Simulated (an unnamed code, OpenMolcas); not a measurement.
# C3H6O: PBE and PW6B95

C3H6O has 10 atoms, and is taken here with a charge of −1 and with spin multiplicity 2. A run at the PW6B95/ANO-L-VTZP level (204 basis functions) needed 5.1 min in OpenMolcas, on 1 thread of an Arm Neoverse V1.

Neighbour distances: C–O 1.41 Å, C–C 1.32 to 1.50 Å, O–H 0.96 Å, C–H 1.08 to 1.10 Å. Single point, run with OpenMolcas 26.06. Settings: ANO-L-VTZP (204 functions); unrestricted; RICD fitting. PW6B95 took 5.1 min on 1 thread of an Arm Neoverse V1. Result: energy −193.40372 hartree.

The highest filled level lies above zero in at least one run, where the extra charge is then held only by the finite basis.

Another geometry was used too. Neighbour distances: C–O 1.42 Å, C–C 1.33 to 1.49 Å, O–H 0.96 Å, C–H 1.08 to 1.10 Å. Single point with forces, run with the unnamed code. Settings: def2-TZVPD (205 functions); unrestricted; no search from other starts. PBE result: energy −192.91417 hartree.

The PW6B95/ANO-L-VTZP run was launched with `pymolcas job.inp > job.log`.

Times are wall-clock times, each measured once on a host shared with other jobs, which makes it rough. Results belong to these settings; their convergence is not shown here.
